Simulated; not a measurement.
# How long does CCSD(T) take for C3H11PSSi?

C3H11PSSi (SMILES CCSC[SiH2]P) has 17 atoms, and is taken here as neutral and with spin multiplicity 1. A run at the CCSD(T)/def2-SVP level (151 basis functions) needed 27 s, on 4 threads of an Arm Neoverse V1. Every run below took under a minute.

Neighbour distances include: Si–P 2.26 Å, C–S 1.81 to 1.82 Å, Si–C 1.89 Å, C–C 1.52 Å. Single points, run with an electronic-structure code. Each run used 4 threads of an Arm Neoverse V1.

| Method | Basis | Energy (hartree) | Correlation energy (hartree) | Wall time | Notes |
| --- | --- | --- | --- | --- | --- |
| MP2 | def2-TZVPP (373 functions) | −1148.28172 | −0.99160 | 12 s | 18 frozen orbitals |
| CCSD(T) | def2-SVP (151 functions) | −1147.70803 | −0.90896 | 27 s | 18 frozen orbitals |

No cost ratio is given, since the runs differ in settings.

Another geometry was used too. Neighbour distances include: Si–P 2.23 Å, C–S 1.82 to 1.83 Å, Si–C 1.92 Å, C–C 1.52 Å. Single point, computed with an electronic-structure code. Settings: def2-SVP (151 functions); no search from other starts. r²SCAN-D4 took 2.3 s on 4 threads of an Arm Neoverse V1. Result: energy −1149.40952 hartree.

The CCSD(T)/def2-SVP run was launched with `dft run input.yaml --threads 4 --pin off --max-ram 7830MiB --events-out events.jsonl --progress --plain --runs-dir runs`.

Times are wall-clock times, each measured once on a host shared with other jobs, which makes it rough. The program was a development build of December 2026, and later builds may differ in speed. Unless noted, its times include a search for a lower state from other starts. The results hold for the settings shown, and need not be converged.
